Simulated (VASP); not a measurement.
Zr3H: results and run times by method

The system is a crystal of composition Zr3H. A run at the r²SCAN level (8 atoms, 6×6×6 k mesh) needed 11 min in VASP, with 1 MPI rank on an AMD EPYC (Zen 5).

Cell: 8 atoms, space group P6_322, edges of 5.616, 5.616 and 5.236 Å, angles of 90°, 90° and 120°, 17.88 Å³ per atom. Single points with forces and stress, run with VASP 6.6.1. Settings: a 6×6×6 k mesh; no spin polarisation.

Method  Basis                   Gap (eV)  Pressure (GPa)  Largest force (eV/Å)  Wall time  Hardware
PBE     PAW (H, Zr_sv), 520 eV  none      0.0             0.005                 2.3 min    1 MPI rank, AMD EPYC (Zen 4)
r²SCAN  PAW (H, Zr_sv), 550 eV  none      0.3             0.013                 11 min     1 MPI rank, AMD EPYC (Zen 5)

No ratio is drawn from the two times, since the runs differ in hardware and settings. The time of r²SCAN includes a first step with PBE, which took 2.7 min.

Each step of the r²SCAN run was launched with:
    mpirun -np 1 vasp_std > vasp.out

Each time is the wall time of a single run on a shared host, where other jobs can slow it. Results belong to these settings; their convergence is not shown here.
